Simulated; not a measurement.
How long does CCSDT(Q) take for GeSi2H?

GeSi2H has 4 atoms, and is taken here with a charge of +1 and with spin multiplicity 3, which need not be its ground state. A run at the CCSDT(Q)/cc-pVDZ level (68 basis functions) took 2.4 min, on 1 thread of an Arm Neoverse V2.

Neighbour distances: Ge–Si 2.24 Å, Si–Si 2.24 Å, Ge–H 1.75 Å, Si–H 1.74 Å. Single points, computed with an electronic-structure code. Hardware for each run: 1 thread of an Arm Neoverse V2.

Method    Basis                   Energy (hartree)  Correlation energy (hartree)  Wall time  Notes
PBE       cc-pVDZ (68 functions)  −2655.55075       –                             21 s       unrestricted
r²SCAN    cc-pVDZ (68 functions)  −2656.08067       –                             76 s       unrestricted
HF        cc-pVDZ (68 functions)  −2653.40874       –                             14 s       unrestricted
B3LYP     cc-pVDZ (68 functions)  −2656.23451       –                             21 s       unrestricted
PBE0      cc-pVDZ (68 functions)  −2655.64758       –                             20 s       unrestricted
ωB97M-V   cc-pVDZ (68 functions)  −2655.99764       –                             57 s       unrestricted
B2PLYP    cc-pVDZ (68 functions)  −2655.48207       –                             19 s       24 frozen orbitals; unrestricted
MP2       STO-3G (37 functions)   −2641.04002       −0.09582                      5.5 s      no frozen orbitals; restricted open-shell; scalar-relativistic
RPA@PBE   cc-pVDZ (68 functions)  −2653.78312       −0.41606                      28 s       24 frozen orbitals; unrestricted
CCSD(T)   cc-pVDZ (68 functions)  −2653.66693       −0.26398                      60 s       24 frozen orbitals; restricted open-shell
CCSDT(Q)  cc-pVDZ (68 functions)  −2653.67025       −0.26730                      2.4 min    24 frozen orbitals; restricted open-shell

No ratio to PBE/cc-pVDZ is drawn for the higher levels, because of different settings or searches for a lower state. CCSDT(Q)/cc-pVDZ lies 3.32 millihartree below CCSD(T)/cc-pVDZ.

The CCSDT(Q)/cc-pVDZ run was launched with:
    dft run in.yaml --threads 1 --pin off --events-out ev --progress --plain --max-ram 2393MiB

Times are wall-clock times, each measured once on a host shared with other jobs, which makes it rough. The program was a development build of December 2026, and later builds may differ in speed. Unless noted, its times include a search for a lower state from other starts. Results belong to these settings; their convergence is not shown here.
